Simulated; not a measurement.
How long does PBE0 take for C36H20O9?

C36H20O9 has 65 atoms, and is taken here with a charge of +1 and with spin multiplicity 2. A run at the PBE0-D4/def2-SVP level (730 basis functions) needed 15 s, on one NVIDIA H100 GPU and 2 threads of an AMD EPYC 7R13 (Zen 3). Every run below took under a minute.

Neighbour distances: C–O 1.36 to 1.37 Å, C–C 1.38 to 1.44 Å, C–H 1.09 to 1.10 Å. Single points, computed with an electronic-structure code. Settings: def2-SVP (730 functions); unrestricted; no search from other starts; density fitting. Each one ran with one NVIDIA H100 GPU and 2 threads of an AMD EPYC 7R13 (Zen 3).

Method   Energy (hartree)  Wall time  Notes
PBE-D4   −2056.81462       8.5 s      started from an earlier run
PBE0-D4  −2056.83619       15 s

No cost ratio is given, since the runs differ in settings.

The PBE0-D4 run was launched with:
    dft run in.yaml --threads 2 --pin off --events-out ev --progress --plain --max-ram 22528MiB --backend cuda --devices 0, --max-vram 18GiB

Each time is the wall time of a single run on a host shared with other jobs, which makes it rough. Other jobs may have used the GPU too. The times of the program are those of a development build of December 2026. Results belong to these settings; their convergence is not shown here.
